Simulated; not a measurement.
# GeH4O2: results and run times by method

GeH4O2 (SMILES O.[H][O+]=[Ge-][H]) has 7 atoms, and is taken here as neutral and with spin multiplicity 1. A geometry optimisation at the PBE0-D4/def2-SVP level (80 basis functions) took 27 s, on 1 thread of an Arm Neoverse V1. Every run below took under a minute.

Neighbour distances: Ge–O 1.81 Å, Ge–H 1.70 Å, O–H 0.95 to 0.96 Å. No bond of normal length joins GeH2O and H2O, which come within 2.39 Å. Single points, computed with an electronic-structure code. Each one ran with 1 thread of an Intel Xeon at 2.5 GHz (Skylake/Cascade Lake).

| Method | Basis | Energy (hartree) | Wall time | Notes |
| --- | --- | --- | --- | --- |
| r²SCAN-D4 | def2-SVP (80 functions) | −2229.39257 | 3.3 s | no search from other starts |
| HF | STO-3G (32 functions) | −2201.68002 | 0.58 s |  |

No cost ratio is given, since the runs differ in settings.

Neighbour distances at the start: Ge–O 1.78 Å, Ge–H 1.62 Å, O–H 0.96 to 0.98 Å. No bond of normal length joins GeH2O and H2O, which come within 2.76 Å. Geometry optimisation, run with an electronic-structure code. Settings: def2-SVP (80 functions). PBE0-D4 took 27 s on 1 thread of an Arm Neoverse V1. Result: energy −2229.05246 hartree, dipole 4.32 D.

The PBE0-D4/def2-SVP run was launched with `dft run input.yaml --threads 1 --pin off --max-ram 2048MiB --backend cpu --events-out ev --progress --plain --runs-dir out`.

Each time is the wall time of a single run on a shared host, where other jobs can slow it. The times of the program are those of a development build of December 2026. Unless noted, its times include a search for a lower state from other starts. The results hold for the settings shown, and need not be converged.
